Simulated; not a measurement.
# How long does r²SCAN take for Sc2S3?

The system is a crystal of composition Sc2S3. A relaxation of cell and atoms at the r²SCAN+rVV10 level (5 atoms, 12×12×4 k mesh) needed 86 s, on 2 threads of an Arm Neoverse V1. Every run below took under five minutes.

Starting cell: 5 atoms, space group P-3m1, edges of 3.683, 3.683 and 9.140 Å, angles of 90°, 90° and 120°, 21.47 Å³ per atom. Relaxation of cell and atoms, computed with an electronic-structure code. Settings: plane waves to 500 eV with PAW; a 12×12×4 k mesh; no spin polarisation. r²SCAN+rVV10 took 86 s on 2 threads of an Arm Neoverse V1. Result: relaxed volume 21.56 Å³/atom, gap 1.91 eV.

Starting cell: 5 atoms, space group P-3m1, edges of 4.286, 4.286 and 6.668 Å, angles of 90°, 90° and 120°, 21.21 Å³ per atom. Relaxation of cell and atoms, computed with an electronic-structure code. Settings: plane waves to 420 eV with PAW; a 6×6×4 k mesh; no spin polarisation. PBE took 82 s on 1 thread of an Arm Neoverse V1. Result: relaxed volume 23.72 Å³/atom, gap 1.92 eV.

The r²SCAN+rVV10 run was launched with `dft run input.yaml --threads 2 --pin off --max-ram 2211MiB --backend cpu --events-out ev --progress --plain --runs-dir out`.

Each time is the wall time of a single run on a shared host, where other jobs can slow it. The times of the program are those of a development build of December 2026. Gaps are read on the k mesh, which can miss the band edges. The results hold for the settings shown, and need not be converged.
